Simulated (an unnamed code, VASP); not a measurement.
# The cost of calculations on Cs2BaS2

The system is a crystal of composition Cs2BaS2. A relaxation of cell and atoms at the r²SCAN+rVV10 level (5 atoms, 6×6×2 k mesh) needed 75 min in VASP, with 1 MPI rank on an AMD EPYC (Zen 5).

Starting cell: 5 atoms, space group P-3m1, edges of 4.758, 4.758 and 9.907 Å, angles of 90°, 90° and 120°, 38.85 Å³ per atom. Relaxation of cell and atoms, run with VASP 6.6.1. Settings: plane waves to 550 eV with PAW (Ba_sv, Cs_sv, S); a 6×6×2 k mesh; no spin polarisation. r²SCAN+rVV10 took 75 min with 1 MPI rank on an AMD EPYC (Zen 5). Result: relaxed volume 39.08 Å³/atom, gap 2.52 eV.

The time of r²SCAN+rVV10 includes a first relaxation with PBE, which took 9.0 min.

Starting cell: 5 atoms, space group P-3m1, edges of 5.203, 5.203 and 8.624 Å, angles of 90°, 90° and 120°, 40.43 Å³ per atom. Relaxation of cell and atoms, computed with the unnamed code. Settings: plane waves to 420 eV with PAW; a 6×6×4 k mesh; no spin polarisation; PBEsol. Result: relaxed volume 38.85 Å³/atom, gap 2.01 eV.

Each step of the r²SCAN+rVV10 run was launched with `mpirun -np 1 vasp_std > vasp.out`.

Times are wall-clock times, each measured once on a shared host, where other jobs can slow it. Gaps are read on the k mesh, which can miss the band edges. Results belong to these settings; their convergence is not shown here.
